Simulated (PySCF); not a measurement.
# C5H6BNO2S at 2 levels of theory: results, times and hardware

C5H6BNO2S (SMILES OB(O)c1ccc(S)cn1) has 16 atoms, and is taken here as neutral and with spin multiplicity 1. An NMR calculation at the PBE0/pcSseg-1 level (207 basis functions) finished in 58 s in PySCF, on 1 thread of an Arm Neoverse N1. Every run below took under five minutes.

Neighbour distances include: C–S 1.76 Å, B–O 1.35 to 1.37 Å, C–N 1.32 to 1.34 Å, C–C 1.39 to 1.41 Å. TDDFT calculation with polarisability, run with PySCF 2.14.0 (with in-house routines). Settings: def2-SVPD (261 functions); density fitting; continuum solvent, acetone. CAM-B3LYP (6 singlets) took 1.9 min on 1 thread of an Arm Neoverse N1. Result: lowest singlet excitation 4.78 eV, HOMO–LUMO gap 7.64 eV.

The geometry is the same as above. NMR calculation, computed with PySCF 2.14.0 (with in-house routines). Settings: pcSseg-1 (207 functions); density fitting; continuum solvent, cyclohexane. PBE0 took 58 s on 1 thread of an Arm Neoverse N1. Result: mean C shielding 40.6 ppm, mean H shielding 25.16 ppm, HOMO–LUMO gap 5.50 eV.

Each time is the wall time of a single run on a host shared with other jobs, which makes it rough. Results belong to these settings; their convergence is not shown here.
